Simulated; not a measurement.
# C2H6AlO: results and run times by method

C2H6AlO (SMILES C[CH][O][AlH2]) has 10 atoms, and is taken here as neutral and with spin multiplicity 2. A run at the r²SCAN-D4/def2-SVP level (90 basis functions) finished in 5.1 s, on 1 thread of an Arm Neoverse V1. Every run below took under ten seconds.

Neighbour distances include: Al–O 1.65 Å, C–O 1.35 Å, C–C 1.48 Å, Al–H 1.53 Å. Single points, run with an electronic-structure code. Settings: unrestricted. Hardware for each run: 1 thread of an Arm Neoverse V1.

| Method | Basis | Energy (hartree) | Wall time | Notes |
| --- | --- | --- | --- | --- |
| r²SCAN-D4 | def2-SVP (90 functions) | −397.13873 | 5.1 s | no search from other starts |
| HF | STO-3G (30 functions) | −391.13430 | 0.22 s |  |

No ratio is drawn from the two times, since the runs differ in settings.

The r²SCAN-D4/def2-SVP run was launched with `dft run input.yaml --threads 1 --pin off --max-ram 2610MiB --events-out events.jsonl --progress --plain --runs-dir runs`.

Times are wall-clock times, each measured once on a host shared with other jobs, which makes it rough. The program was a development build of December 2026, and later builds may differ in speed. Unless noted, its times include a search for a lower state from other starts. The results hold for the settings shown, and need not be converged.
